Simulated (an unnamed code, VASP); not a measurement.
# HgPbH6 at 2 levels of theory: results, times and hardware

The system is a crystal of composition HgPbH6. A relaxation of cell and atoms at the r²SCAN+rVV10 level (8 atoms, 6×6×4 k mesh) needed 38 s in the unnamed code, on 4 threads of an AMD EPYC (Zen 3).

Starting cell: 8 atoms, space group P4/mmm, edges of 3.685, 3.685 and 6.288 Å, angles of 90°, 10.67 Å³ per atom. Relaxation of cell and atoms, computed with the unnamed code. Settings: plane waves to 500 eV with PAW; a 6×6×4 k mesh; no spin polarisation. r²SCAN+rVV10 took 38 s on 4 threads of an AMD EPYC (Zen 3). Result: relaxed volume 10.92 Å³/atom, no gap.

The cell is the same as at the start above. Single point with forces, stress and fields on a grid, run with VASP 6.6.1. Settings: plane waves to 500 eV with PAW (H, Hg, Pb_d); a 6×6×4 k mesh; no spin polarisation; PBEsol, with 1 MPI rank on an AMD EPYC (Zen 5). Result: no gap, pressure 0.0 GPa, largest force 0.009 eV/Å.

The r²SCAN+rVV10 run was launched with `dft run input.yaml --threads 4 --pin off --max-ram 4608MiB --backend cpu --events-out ev --progress --plain --runs-dir out`.

Times are wall-clock times, each measured once on a shared host, where other jobs can slow it. The unnamed code was a development build of December 2026, and later builds may differ in speed. Results belong to these settings; their convergence is not shown here.
